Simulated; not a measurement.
# How long does HSE06 take for Al48N48F?

The system is a supercell of composition Al48N48F with a charge of +1 per cell. A run at the HSE06 level (97 atoms, 1×1×1 shifted k mesh) finished in 30 s, on one NVIDIA H100 GPU and 4 threads of an AMD EPYC 7R13 (Zen 3). Every run below took under a minute.

Cell: 97 atoms, edges of 9.341, 10.787 and 9.967 Å, angles of 90°, 10.35 Å³ per atom. Single point with forces, populations and analysis of states, computed with an electronic-structure code. Settings: plane waves to 420 eV with PAW; a 1×1×1 shifted k mesh; no spin polarisation; symmetry off. HSE06 took 30 s on one NVIDIA H100 GPU and 4 threads of an AMD EPYC 7R13 (Zen 3). Result: gap 0.33 eV, largest force 0.156 eV/Å.

At one k point in this cell, the results of HSE06 may be off.

Starting cell: 97 atoms, edges of 9.341, 10.787 and 9.967 Å, angles of 90°, 10.35 Å³ per atom. Its atoms' positions may differ from those above. Relaxation of the atoms, computed with an electronic-structure code. Further output: populations and fields on a grid. Settings: plane waves to 420 eV with PAW; a 1×1×1 shifted k mesh; no spin polarisation; symmetry off. PBEsol took 17 s on one NVIDIA H100 GPU and 4 threads of an AMD EPYC 7R13 (Zen 3). Result: gap 0.08 eV.

The HSE06 run was launched with `dft run in.yaml --threads 4 --pin off --max-ram 61750MiB --runs-dir r --events-out ev --progress --plain --backend cuda --devices 0, --max-vram 37GiB`.

Each time is the wall time of a single run on a shared host, where other jobs can slow it. Other jobs may have used the GPU too. The program was a development build of December 2026, and later builds may differ in speed. Gaps lie between the cell's highest filled and lowest empty level on the k mesh. Results belong to these settings; their convergence is not shown here.
